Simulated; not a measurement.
# C3H3NO2 at 2 levels of theory: results, times and hardware

C3H3NO2 (SMILES N#CCC(=O)O) has 9 atoms, and is taken here as neutral and with spin multiplicity 3, which need not be its ground state. A run at the PBE0/def2-TZVPD level (255 basis functions) needed 15 s, on 2 threads of an Arm Neoverse V2. Every run below took under a minute.

Neighbour distances include: C–O 1.20 to 1.34 Å, C–N 1.16 Å, C–C 1.46 to 1.53 Å, O–H 0.97 Å. Single point, run with an electronic-structure code. Settings: def2-TZVPD (255 functions); unrestricted. PBE0 took 15 s on 2 threads of an Arm Neoverse V2. Result: energy −320.89661 hartree.

Another geometry was used too. Neighbour distances include: C–O 1.19 to 1.34 Å, C–N 1.14 Å, C–C 1.44 to 1.52 Å, O–H 0.97 Å. Single point, computed with an electronic-structure code. Settings: def2-SVP (99 functions); unrestricted; no search from other starts. r²SCAN-D4 took 2.6 s on 2 threads of an Arm Neoverse V2. Result: energy −320.70727 hartree.

The PBE0/def2-TZVPD run was launched with `dft run input.yaml --threads 2 --pin off --max-ram 4350MiB --events-out events.jsonl --progress --plain --runs-dir runs`.

Times are wall-clock times, each measured once on a shared host, where other jobs can slow it. The times of the program are those of a development build of December 2026. Unless noted, its times include a search for a lower state from other starts. Results belong to these settings; their convergence is not shown here.
